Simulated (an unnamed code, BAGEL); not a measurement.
How long does PBE0 take for GeHOF?

GeHOF has 4 atoms, and is taken here with a charge of +1 and with spin multiplicity 2. A run at the PBE0/def2-TZVPD level (143 basis functions) finished in 18 s in the unnamed code, on 1 thread of an Intel Xeon at 2.5 GHz (Skylake/Cascade Lake). Every run below took under a minute.

Neighbour distances: Ge–F 1.77 Å, Ge–O 1.78 Å, O–H 0.97 Å. Single point, computed with the unnamed code. Settings: def2-TZVPD (143 functions); unrestricted. PBE0 took 18 s on 1 thread of an Intel Xeon at 2.5 GHz (Skylake/Cascade Lake). Result: energy −2251.98443 hartree.

Another geometry was used too. Neighbour distances: Ge–F 1.77 Å, Ge–O 1.77 Å, O–H 0.96 Å. Single point, run with BAGEL 1.2.2. Settings: aug-cc-pVDZ (91 functions); restricted open-shell; density fitting with qzvpp-jkfit. HF took 3.9 s on 1 thread of an Arm Neoverse V1. Result: energy −2249.93439 hartree.

The PBE0/def2-TZVPD run was launched with:
    dft run input.yaml --threads 1 --pin off --max-ram 2610MiB --events-out events.jsonl --progress --plain --runs-dir runs

Each time is the wall time of a single run on a host shared with other jobs, which makes it rough. The times of the unnamed code are those of a development build of December 2026. Unless noted, its times include a search for a lower state from other starts. Results belong to these settings; their convergence is not shown here.
